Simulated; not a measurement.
# TlInSb2 at 2 levels of theory: results, times and hardware

The system is a crystal of composition TlInSb2. A relaxation of cell and atoms at the r²SCAN level (4 atoms, 4×4×4 k mesh) finished in 54 s, on 1 thread of a virtual AMD Turin (Zen 5).

Starting cell: 4 atoms, space group P-4m2, edges of 4.632, 4.632 and 6.548 Å, angles of 90°, 35.12 Å³ per atom. Relaxation of cell and atoms, run with an electronic-structure code. Settings: plane waves to 500 eV with PAW; a 4×4×4 k mesh; no spin polarisation. r²SCAN took 54 s on 1 thread of a virtual AMD Turin (Zen 5). Result: relaxed volume 36.44 Å³/atom, no gap.

Starting cell: 4 atoms, space group P-4m2, edges of 4.611, 4.611 and 6.520 Å, angles of 90°, 34.66 Å³ per atom. Relaxation of cell and atoms, run with an electronic-structure code. Settings: plane waves to 420 eV with PAW; a 4×4×4 k mesh; no spin polarisation. PBEsol took 17 s on 1 thread of an Intel Xeon 6975P-C (Granite Rapids). Result: relaxed volume 35.82 Å³/atom, no gap.

The r²SCAN run was launched with `dft run input.yaml --threads 1 --pin off --max-ram 2560MiB --backend cpu --events-out ev --progress --plain --runs-dir out`.

Each time is the wall time of a single run on a host shared with other jobs, which makes it rough. The program was a development build of December 2026, and later builds may differ in speed. The results hold for the settings shown, and need not be converged.
